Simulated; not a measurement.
# What HF and r²SCAN cost for LiBSi2H3Br

LiBSi2H3Br has 8 atoms, and is taken here as neutral and with spin multiplicity 1. A run at the r²SCAN-D4/def2-SVP level (106 basis functions) needed 2.3 s, on 2 threads of an Arm Neoverse V2.

Neighbour distances include: Si–Br 2.58 Å, Li–Br 2.53 Å, B–Si 1.86 to 1.92 Å, Li–Si 2.46 Å. Single points, computed with an electronic-structure code. Hardware for each run: 2 threads of an Arm Neoverse V2.

| Method | Basis | Energy (hartree) | Wall time | Notes |
| --- | --- | --- | --- | --- |
| r²SCAN-D4 | def2-SVP (106 functions) | −3186.70034 | 2.3 s | no search from other starts |
| HF | STO-3G (49 functions) | −3149.30723 | 0.26 s |  |

No ratio is drawn from the two times, since the runs differ in settings.

The r²SCAN-D4/def2-SVP run was launched with `dft run input.yaml --threads 2 --pin off --max-ram 4350MiB --events-out events.jsonl --progress --plain --runs-dir runs`.

Each time is the wall time of a single run on a shared host, where other jobs can slow it. The times of the program are those of a development build of December 2026. Unless noted, its times include a search for a lower state from other starts. The results hold for the settings shown, and need not be converged.
